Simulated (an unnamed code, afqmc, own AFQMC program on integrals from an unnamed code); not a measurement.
# H2SO: results and run times by method

H2SO has 4 atoms, and is taken here as neutral and with spin multiplicity 3, which need not be its ground state. A run at the CCSDT(Q)/cc-pVTZ level (92 basis functions) finished in 26 s in the unnamed code, on one NVIDIA H100 GPU and 2 threads of an AMD EPYC 7R13 (Zen 3).

Neighbour distances: O–H 0.96 Å. No bond of normal length joins H2O and S, which come within 2.00 Å. The geometry need not be a minimum. Single points, computed with the unnamed code.

| Method | Basis | Energy (hartree) | Correlation energy (hartree) | Wall time | Hardware | Notes |
| --- | --- | --- | --- | --- | --- | --- |
| PBE | cc-pVTZ (92 functions) | −474.31765 | – | 4.2 s | 1 × NVIDIA H100 + 2 threads, AMD EPYC 7R13 (Zen 3) | unrestricted |
| r²SCAN | cc-pVTZ (92 functions) | −474.50497 | – | 7.0 s | 1 × NVIDIA H100 + 2 threads, AMD EPYC 7R13 (Zen 3) | unrestricted |
| HF | cc-pVTZ (92 functions) | −473.55511 | – | 3.5 s | 1 thread, AMD EPYC 7R13 (Zen 3) | unrestricted |
| B3LYP | cc-pVTZ (92 functions) | −474.59424 | – | 4.3 s | 1 × NVIDIA H100 + 2 threads, AMD EPYC 7R13 (Zen 3) | unrestricted |
| PBE0 | cc-pVTZ (92 functions) | −474.35169 | – | 2.2 s | 1 × NVIDIA H100 + 2 threads, AMD EPYC 7R13 (Zen 3) | unrestricted |
| ωB97M-V | cc-pVTZ (92 functions) | −474.51949 | – | 7.0 s | 1 × NVIDIA H100 + 2 threads, AMD EPYC 7R13 (Zen 3) | unrestricted |
| B2PLYP | cc-pVTZ (92 functions) | −474.39953 | – | 3.8 s | 1 × NVIDIA H100 + 2 threads, AMD EPYC 7R13 (Zen 3) | 6 frozen orbitals; unrestricted |
| MP2 | cc-pVDZ (42 functions) | −473.80227 | −0.28984 | 1.8 s | 1 thread, Intel Xeon Platinum 8488C (Sapphire Rapids) | 6 frozen orbitals; unrestricted |
| RPA@PBE | cc-pVTZ (92 functions) | −474.17636 | −0.65822 | 4.3 s | 1 × NVIDIA H100 + 2 threads, AMD EPYC 7R13 (Zen 3) | 6 frozen orbitals; unrestricted |
| MRCISD+Q(4,4) | cc-pVDZ (42 functions) | −473.83340 | – | 2.1 s | 1 thread, Intel Xeon Platinum 8488C (Sapphire Rapids) | frozen core; restricted open-shell |
| CCSD(T) | cc-pVTZ (92 functions) | −473.98024 | −0.42511 | 4.5 s | 1 × NVIDIA H100 + 2 threads, AMD EPYC 7R13 (Zen 3) | 6 frozen orbitals; unrestricted |
| CCSD(T) | def2-QZVPP (187 functions) | −474.02544 | −0.45699 | 22 s | 1 × NVIDIA H100 + 1 thread, AMD EPYC 7R13 (Zen 3) | 6 frozen orbitals; unrestricted |
| CCSDT | cc-pVDZ (42 functions) | −473.83504 | −0.32261 | 29 s | 1 thread, Intel Xeon Platinum 8488C (Sapphire Rapids) | 6 frozen orbitals; unrestricted |
| CCSDT(Q) | cc-pVTZ (92 functions) | −473.98163 | −0.42650 | 26 s | 1 × NVIDIA H100 + 2 threads, AMD EPYC 7R13 (Zen 3) | 6 frozen orbitals; unrestricted |

No ratio to PBE/cc-pVTZ is drawn for the higher levels, because of different hardware or settings or searches for a lower state. CCSDT(Q)/cc-pVTZ lies 1.39 millihartree below CCSD(T)/cc-pVTZ.

The geometry is the same as above. Single point, computed with afqmc (an in-house AFQMC program). Settings: cc-pVTZ (92 functions); unrestricted; 14 correlated electrons; integrals made beforehand; AFQMC/CISD (phaseless, with the CISD trial state; statistical error 0.21 millihartree) on one NVIDIA H100 GPU and 2 threads of an AMD EPYC 7R13 (Zen 3). Result: energy −473.98046 hartree.

The CCSDT(Q)/cc-pVTZ run was launched with `dft run in.yaml --threads 2 --pin off --events-out ev --progress --plain --max-ram 16896MiB --backend cuda --devices 0, --max-vram 18GiB`.

Each time is the wall time of a single run on a shared host, where other jobs can slow it. Other jobs may have used the GPU too. The times of the unnamed code are those of a development build of December 2026. Unless noted, its times include a search for a lower state from other starts. Results belong to these settings; their convergence is not shown here.
